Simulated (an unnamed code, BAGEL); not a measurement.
# What HF and ωB97M-V cost for C4H6O

C4H6O has 11 atoms, and is taken here with a charge of +1 and with spin multiplicity 2. A run at the ωB97M-V/def2-mTZVP level (118 basis functions) took 2.5 s in the unnamed code, on 4 threads of an Intel Xeon 6975P-C (Granite Rapids).

Neighbour distances: C–O 1.36 Å, C–C 1.32 to 1.33 Å, C–H 1.08 to 1.09 Å. Single point with forces, computed with the unnamed code. Settings: def2-mTZVP (118 functions); unrestricted. ωB97M-V took 2.5 s on 4 threads of an Intel Xeon 6975P-C (Granite Rapids). Result: energy −230.84189 hartree.

Neighbour distances: C–O 1.36 Å, C–C 1.32 to 1.33 Å, C–H 1.08 to 1.09 Å. Single point, computed with BAGEL 1.2.2. Settings: 6-31G* (82 functions); unrestricted; density fitting with cc-pvqz-jkfit. HF took 9.3 s on 1 thread of an Intel Xeon at 2.3 GHz. Result: energy −229.47413 hartree.

⟨S²⟩ of the unrestricted determinant reaches 1.00, against 0.75 for a pure spin state.

The ωB97M-V/def2-mTZVP run was launched with `dft run in.yaml --threads 4 --pin off --events-out ev --progress --plain --max-ram 10444MiB`.

Times are wall-clock times, each measured once on a shared host, where other jobs can slow it. The times of the unnamed code are those of a development build of December 2026. Unless noted, its times include a search for a lower state from other starts. Results belong to these settings; their convergence is not shown here.
